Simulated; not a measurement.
# How long does RPA@PBE take for Ir2O5?

Ir2O5 has 7 atoms, and is taken here with a charge of −1 and with spin multiplicity 2. A run at the RPA@PBE/def2-TZVPD level (286 basis functions) needed 30 s, on 4 threads of an Arm Neoverse V1, building on an earlier run. Every run below took under a minute.

Neighbour distances: Ir–Ir 2.50 Å, Ir–O 1.75 to 1.95 Å, O–O 1.42 Å. Single points, computed with an electronic-structure code. Settings: def2-TZVPD (286 functions); unrestricted; no search from other starts; core potential; started from an earlier run. Hardware for each run: 4 threads of an Arm Neoverse V1.

| Method | Energy (hartree) | Correlation energy (hartree) | Wall time | Notes |
| --- | --- | --- | --- | --- |
| LDA | −582.17736 | – | 5.0 s |  |
| PBE-D4 | −584.81358 | – | 12 s | also forces |
| r²SCAN-D4 | −584.97362 | – | 23 s |  |
| LC-ωPBE | −584.76503 | – | 35 s |  |
| PBE0-D4 | −584.58629 | – | 29 s |  |
| r²SCANh-D4 | −584.86020 | – | 37 s |  |
| MP2 | −583.46905 | −2.24918 | 51 s | 5 frozen orbitals |
| RPA@PBE | −584.19257 | −3.18923 | 30 s | 5 frozen orbitals |

No ratio to PBE-D4 is drawn for the higher levels, since the runs differ in settings. ⟨S²⟩ of the unrestricted determinant reaches 1.63, against 0.75 for a pure spin state.

The RPA@PBE run was launched with `dft run in.yaml --threads 4 --pin off --events-out ev --progress --plain --max-ram 4787MiB`.

Each time is the wall time of a single run on a shared host, where other jobs can slow it. The program was a development build of December 2026, and later builds may differ in speed. The results hold for the settings shown, and need not be converged.
